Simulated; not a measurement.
# Li3CrO4Cl: results and run times by method

The system is a crystal of composition Li3CrO4Cl. A run at the r²SCAN level (18 atoms, 4×4×5 k mesh) took 23 s, on 1 thread of an AMD EPYC 9R45 (Zen 5). Every run below took under a minute.

Cell: 18 atoms, space group P4/nmm, edges of 6.813, 6.813 and 4.863 Å, angles of 90°, 12.54 Å³ per atom. Single points with forces, stress, populations and field gradients, computed with an electronic-structure code. Settings: a 4×4×5 k mesh; no spin polarisation. Each run used 1 thread of an AMD EPYC 9R45 (Zen 5).

| Method | Basis | Gap (eV) | Pressure (GPa) | Largest force (eV/Å) | Wall time |
| --- | --- | --- | --- | --- | --- |
| PBE | PAW, 420 eV | 2.42 | −1.4 | 0.458 | 11 s |
| r²SCAN | PAW, 500 eV | 2.68 | −4.7 | 0.978 | 23 s |

No cost ratio is given, since the runs differ in settings.

The r²SCAN run was launched with `dft run input.yaml --threads 1 --pin off --max-ram 2560MiB --backend cpu --events-out ev --progress --plain --runs-dir out`.

Times are wall-clock times, each measured once on a host shared with other jobs, which makes it rough. The times of the program are those of a development build of December 2026. Gaps are read on the k mesh, which can miss the band edges. Results belong to these settings; their convergence is not shown here.
